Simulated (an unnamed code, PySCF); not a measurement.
# CH11PSi3 at 3 levels of theory: results, times and hardware

CH11PSi3 (SMILES [SiH3]C([SiH3])[SiH2]P) has 16 atoms, and is taken here as neutral and with spin multiplicity 1.

Neighbour distances include: Si–P 2.24 Å, Si–C 1.90 to 1.91 Å, P–H 1.38 Å, Si–H 1.46 to 1.47 Å. Single points, computed with the unnamed code. Each run used 4 threads of an Arm Neoverse V1.

| Method | Basis | Energy (hartree) | Wall time | Notes |
| --- | --- | --- | --- | --- |
| r²SCAN-D4 | def2-SVP (141 functions) | −1254.01109 | 2.2 s | no search from other starts |
| HF | STO-3G (52 functions) | −1237.57286 | 0.20 s |  |

No ratio is drawn from the two times, since the runs differ in settings.

Neighbour distances include: Si–P 2.24 Å, Si–C 1.90 to 1.91 Å, P–H 1.38 Å, Si–H 1.46 to 1.47 Å. NMR calculation with field gradients and fields on a grid, run with PySCF 2.14.0 (with in-house routines). Settings: pcSseg-1 (168 functions); density fitting; PBE0. Result: mean C shielding 203.8 ppm, mean H shielding 28.55 ppm, HOMO–LUMO gap 7.44 eV.

The r²SCAN-D4/def2-SVP run was launched with `dft run input.yaml --threads 4 --pin off --max-ram 7830MiB --events-out events.jsonl --progress --plain --runs-dir runs`.

Times are wall-clock times, each measured once on a shared host, where other jobs can slow it. The unnamed code was a development build of December 2026, and later builds may differ in speed. Unless noted, its times include a search for a lower state from other starts. Results belong to these settings; their convergence is not shown here.
